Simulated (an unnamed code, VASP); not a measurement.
# AgAlS2 at 6 levels of theory: results, times and hardware

The system is a crystal of composition AgAlS2. A run at the HSE06 level (4 atoms, 6×6×2 k mesh) finished in 16 min in VASP, with 1 MPI rank on an Intel Xeon Platinum 8488C (Sapphire Rapids).

Cell: 4 atoms, space group P3m1, edges of 3.517, 3.517 and 6.853 Å, angles of 90°, 90° and 120°, 18.35 Å³ per atom. Single points with forces and stress, computed with VASP 6.6.1. Settings: no spin polarisation.

| Method | Basis | k mesh | Gap (eV) | Pressure (GPa) | Largest force (eV/Å) | Wall time | Hardware |
| --- | --- | --- | --- | --- | --- | --- | --- |
| PBE | PAW (Ag, Al, S), 500 eV | 6×6×4 | 1.78 | 1.4 | 0.080 | 20 s | 1 MPI rank, Intel Xeon |
| r²SCAN | PAW (Ag, Al, S), 550 eV | 6×6×4 | 2.32 | −0.3 | 0.028 | 97 s | 1 MPI rank, Intel Xeon |
| HF | PAW (Ag, Al, S), 400 eV | 6×6×4 | 7.90 | 6.9 | 0.716 | 15 min | 4 MPI ranks, Intel Xeon 6975P-C (Granite Rapids) |
| HSE06 | PAW (Ag, Al, S), 400 eV | 6×6×2 | 2.86 | −0.3 | 0.122 | 16 min | 1 MPI rank, Intel Xeon Platinum 8488C (Sapphire Rapids) |
| PBE0 | PAW (Ag, Al, S), 400 eV | 6×6×4 | 3.55 | −0.4 | 0.133 | 20 min | 4 MPI ranks, AMD EPYC 7R13 (Zen 3) |

No ratio to PBE is drawn for r²SCAN, HSE06 or PBE0, since the runs differ in hardware or settings. The times of r²SCAN, HF, HSE06 and PBE0 include a first step with PBE, which took 24 s, 3.9 s, 7.3 s and 9.4 s.

Starting cell: 4 atoms, space group P3m1, edges of 3.864, 3.864 and 6.775 Å, angles of 90°, 90° and 120°, 21.90 Å³ per atom. Relaxations of cell and atoms, run with the unnamed code. Settings: a 12×12×4 k mesh; no spin polarisation. Each one ran with 2 threads of an Arm Neoverse N1.

| Method | Basis | Relaxed volume (Å³/atom) | Gap (eV) | Notes |
| --- | --- | --- | --- | --- |
| PBEsol | PAW, 420 eV | 20.89 | 0.02 |  |
| r²SCAN | PAW, 500 eV | 21.33 | 0.60 | also fields on a grid |

Starting cell: 4 atoms, space group P3m1, edges of 3.812, 3.812 and 6.780 Å, angles of 90°, 90° and 120°, 21.33 Å³ per atom. Relaxation of cell and atoms, computed with the unnamed code. Settings: plane waves to 420 eV with PAW; a 6×6×2 k mesh; no spin polarisation. HSE06 result: relaxed volume 21.56 Å³/atom, gap 0.98 eV.

Each step of the HSE06 (VASP) run was launched with `mpirun -np 1 vasp_std > vasp.out`.

Times are wall-clock times, each measured once on a shared host, where other jobs can slow it. The unnamed code was a development build of December 2026. Gaps are read on the k mesh, which can miss the band edges. Results belong to these settings; their convergence is not shown here.
